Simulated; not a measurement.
# Timings for C5H10Si: r²SCAN and PBE0

C5H10Si (SMILES C#CC(C)(C)[SiH3]) has 16 atoms, and is taken here as neutral and with spin multiplicity 3, which need not be its ground state. A run at the PBE0/def2-SVPD level (204 basis functions) took 45 s, on 2 threads of an Intel Xeon Platinum 8259CL (Cascade Lake).

Neighbour distances: Si–C 1.92 Å, C–C 1.21 to 1.54 Å, Si–H 1.49 to 1.50 Å, C–H 1.07 to 1.10 Å. Single point, run with an electronic-structure code. Settings: def2-SVPD (204 functions); unrestricted. PBE0 took 45 s on 2 threads of an Intel Xeon Platinum 8259CL (Cascade Lake). Result: energy −485.18047 hartree.

Another geometry was used too. Neighbour distances: Si–C 1.92 Å, C–C 1.20 to 1.53 Å, Si–H 1.46 to 1.47 Å, C–H 1.05 to 1.09 Å. Single point, computed with an electronic-structure code. Settings: def2-SVP (138 functions); unrestricted; no search from other starts. r²SCAN-D4 took 11 s on 2 threads of an Intel Xeon Platinum 8259CL (Cascade Lake). Result: energy −485.37818 hartree.

The PBE0/def2-SVPD run was launched with `dft run input.yaml --threads 2 --pin off --max-ram 5220MiB --events-out events.jsonl --progress --plain --runs-dir runs`.

Times are wall-clock times, each measured once on a shared host, where other jobs can slow it. The program was a development build of December 2026, and later builds may differ in speed. Unless noted, its times include a search for a lower state from other starts. Results belong to these settings; their convergence is not shown here.
